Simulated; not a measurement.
# Li2TiO2 at 2 levels of theory: results, times and hardware

The system is a crystal of composition Li2TiO2. A run at the r²SCAN level (5 atoms, 14×14×14 k mesh) needed 78 s, on 1 thread of an Arm Neoverse V1. Every run below took under five minutes.

Cell: 5 atoms, space group Immm, edges of 5.279 Å, angles of 147.8°, 137.4° and 54.4°, 10.55 Å³ per atom. Single points with forces and stress, run with an electronic-structure code. Settings: a 14×14×14 k mesh; no spin polarisation. Hardware for each run: 1 thread of an Arm Neoverse V1.

| Method | Basis | Gap (eV) | Pressure (GPa) | Largest force (eV/Å) | Wall time | Notes |
| --- | --- | --- | --- | --- | --- | --- |
| PBE | PAW, 420 eV | none | 0.0 | 0.001 | 2.1 min | also bands on a path, DOS, Bader charges, populations and fields on a grid |
| r²SCAN | PAW, 500 eV | none | −2.5 | 0.144 | 78 s |  |

No cost ratio is given, since the runs differ in settings.

The r²SCAN run was launched with `dft run input.yaml --threads 1 --pin off --max-ram 2560MiB --backend cpu --events-out ev --progress --plain --runs-dir out`.

Each time is the wall time of a single run on a host shared with other jobs, which makes it rough. The program was a development build of December 2026, and later builds may differ in speed. The results hold for the settings shown, and need not be converged.
